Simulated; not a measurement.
The cost of calculations on C6H17GaS

C6H17GaS has 25 atoms, and is taken here as neutral and with spin multiplicity 3, which need not be its ground state. A run at the PBE0-D4/def2-TZVP level (373 basis functions) finished in 2.0 min, on 4 threads of an Intel Xeon at 2.6 GHz. Every run below took under five minutes.

Neighbour distances include: Ga–S 2.71 Å, Ga–C 2.01 to 2.02 Å, C–C 1.53 Å, S–H 1.36 Å. Single points, computed with an electronic-structure code. Settings: def2-TZVP (373 functions); unrestricted; no search from other starts. Hardware for each run: 4 threads of an Intel Xeon at 2.6 GHz.

Method     Energy (hartree)  Wall time  Notes
PBE-D4     −2561.03859       27 s       started from an earlier run
r²SCAN-D4  −2561.63723       48 s       started from an earlier run
PBE0-D4    −2561.13710       2.0 min

No ratio to PBE-D4 is drawn for r²SCAN-D4 or PBE0-D4, because of different settings or a start from an earlier run.

The PBE0-D4 run was launched with:
    dft run in.yaml --threads 4 --pin off --events-out ev --progress --plain --max-ram 6963MiB

Times are wall-clock times, each measured once on a host shared with other jobs, which makes it rough. The program was a development build of December 2026, and later builds may differ in speed. Results belong to these settings; their convergence is not shown here.
